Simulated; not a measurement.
# The cost of calculations on BGeHClF

BGeHClF has 5 atoms, and is taken here as neutral and with spin multiplicity 1. A run at the r²SCAN-D4/def2-SVP level (83 basis functions) took 4.8 s, on 1 thread of an AMD EPYC (Zen 3). Every run below took under ten seconds.

Neighbour distances: Ge–Cl 2.15 Å, B–F 1.24 Å, Ge–H 1.69 Å. No bond of normal length joins BF and GeHCl, which come within 2.63 Å. Single points, run with an electronic-structure code. Each one ran with 1 thread of an AMD EPYC (Zen 3).
- r²SCAN-D4 (def2-SVP, 83 functions; no search from other starts): 4.8 s; energy −2661.86367 hartree, HOMO–LUMO gap 2.85 eV
- HF (STO-3G, 38 functions): 1.1 s; energy −2629.26591 hartree

No cost ratio is given, since the runs differ in settings.

The r²SCAN-D4/def2-SVP run was launched with `dft run input.yaml --threads 1 --pin off --max-ram 2610MiB --events-out events.jsonl --progress --plain --runs-dir runs`.

Each time is the wall time of a single run on a shared host, where other jobs can slow it. The program was a development build of December 2026, and later builds may differ in speed. Unless noted, its times include a search for a lower state from other starts. The results hold for the settings shown, and need not be converged.
